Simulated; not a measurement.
# Timings for BSiNH5Cl3: PBE, PBE0 and more

BSiNH5Cl3 has 11 atoms, and is taken here with a charge of +1 and with spin multiplicity 2. A run at the PBE0-D3(BJ)/ANO-RCC-VTZP level (266 basis functions) finished in 57 s, on 4 threads of an Arm Neoverse V1.

Neighbour distances include: B–Cl 1.83 to 1.84 Å, Si–N 1.83 Å, B–N 1.61 Å, Si–H 1.47 to 1.48 Å. Single points, run with an electronic-structure code. Settings: unrestricted. Each run used 4 threads of an Arm Neoverse V1.
- PBE (aug-cc-pVTZ, 407 functions; also forces): 49 s; energy −1751.78959 hartree
- r²SCAN (6-31++G**, 154 functions): 25 s; energy −1752.28580 hartree

No ratio is drawn from the two times, since the runs differ in settings.

Another geometry was used too. Neighbour distances include: B–Cl 1.74 to 2.00 Å, Si–N 2.02 Å, B–N 1.53 Å, Si–H 1.32 to 1.71 Å. The geometry need not be a minimum. Single point with forces, computed with an electronic-structure code. Settings: ANO-RCC-VTZP (266 functions); unrestricted. PBE0-D3(BJ) took 57 s on 4 threads of an Arm Neoverse V1. Result: energy −1756.82457 hartree.

The PBE0-D3(BJ)/ANO-RCC-VTZP run was launched with `dft run in.yaml --threads 4 --pin off --events-out ev --progress --plain --max-ram 11315MiB`.

Each time is the wall time of a single run on a host shared with other jobs, which makes it rough. The times of the program are those of a development build of December 2026. Unless noted, its times include a search for a lower state from other starts. Results belong to these settings; their convergence is not shown here.
